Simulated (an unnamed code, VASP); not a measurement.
# Timings for CsO: PBE, G₀W₀@PBE and more

The system is a crystal of composition CsO. A run at the G₀W₀@PBE level (4 atoms, 4×4×4 k mesh) finished in 3.4 min in the unnamed code, on 2 threads of an Intel Xeon Platinum 8375C (Ice Lake).

Cell: 4 atoms, space group Immm, edges of 5.415 Å, angles of 133°, 106.8° and 91.6°, 26.29 Å³ per atom. Single points, run with the unnamed code. Settings: no spin polarisation.

| Method | Basis | k mesh | Gap (eV) | Pressure (GPa) | Largest force (eV/Å) | Wall time | Hardware | Notes |
| --- | --- | --- | --- | --- | --- | --- | --- | --- |
| PBE | PAW, 420 eV | 6×6×6 | 1.84 | 1.2 | 0.172 | 1.4 s | 4 threads, Arm Neoverse V2 | also forces and stress |
| r²SCAN | PAW, 500 eV | 6×6×6 | 2.21 | 0.0 | 0.001 | 7.9 s | 2 threads, Arm Neoverse V1 | also forces and stress |
| HSE06 | PAW, 420 eV | 4×4×4 | 3.22 | −0.1 | 0.488 | 21 s | 4 threads, Arm Neoverse V2 | also forces and stress |
| HSE06 | PAW, 420 eV | 6×6×6 | 3.22 | −0.1 | 0.488 | 5.0 min | 4 threads, Arm Neoverse V1 | also forces, stress, bands on a path and fields on a grid |
| G₀W₀@HSE06 | PAW, 420 eV | 4×4×4 | 3.85 | – | – | 8.2 min | 2 threads, Intel Xeon Platinum 8375C (Ice Lake) | 395 empty bands; screening to 140 eV; contour deformation |
| G₀W₀@LDA | PAW, 420 eV | 4×4×4 | 3.25 | – | – | 3.5 min | 2 threads, Intel Xeon Platinum 8375C (Ice Lake) | 395 empty bands; screening to 140 eV; contour deformation |
| G₀W₀@PBE | PAW, 420 eV | 4×4×4 | 3.18 | – | – | 3.4 min | 2 threads, Intel Xeon Platinum 8375C (Ice Lake) | 395 empty bands; screening to 140 eV; contour deformation |

No ratio to PBE is drawn for the higher levels, since the runs differ in hardware or settings. From PBE to HSE06 (6×6×6 mesh) the gap goes from 1.84 to 3.22 eV. The 3.85 eV of G₀W₀@HSE06 is a quasiparticle gap; its starting point has 3.22 eV.

Starting cell: 4 atoms, space group Immm, edges of 5.397 Å, angles of 132.8°, 106.9° and 91.7°, 26.11 Å³ per atom. Relaxation of cell and atoms, run with VASP 6.6.1. Settings: plane waves to 600 eV with PAW (Cs_sv, O); a 6×6×6 k mesh; no spin polarisation. r²SCAN result: relaxed volume 26.38 Å³/atom, gap 2.22 eV.

The G₀W₀@PBE run was launched with `dft run input.yaml --threads 2 --pin off --max-ram 3686MiB --backend cpu --events-out ev --progress --plain --runs-dir out`.

Each time is the wall time of a single run on a host shared with other jobs, which makes it rough. The times of the unnamed code are those of a development build of December 2026. Gaps are read on the k mesh, which can miss the band edges. Results belong to these settings; their convergence is not shown here.
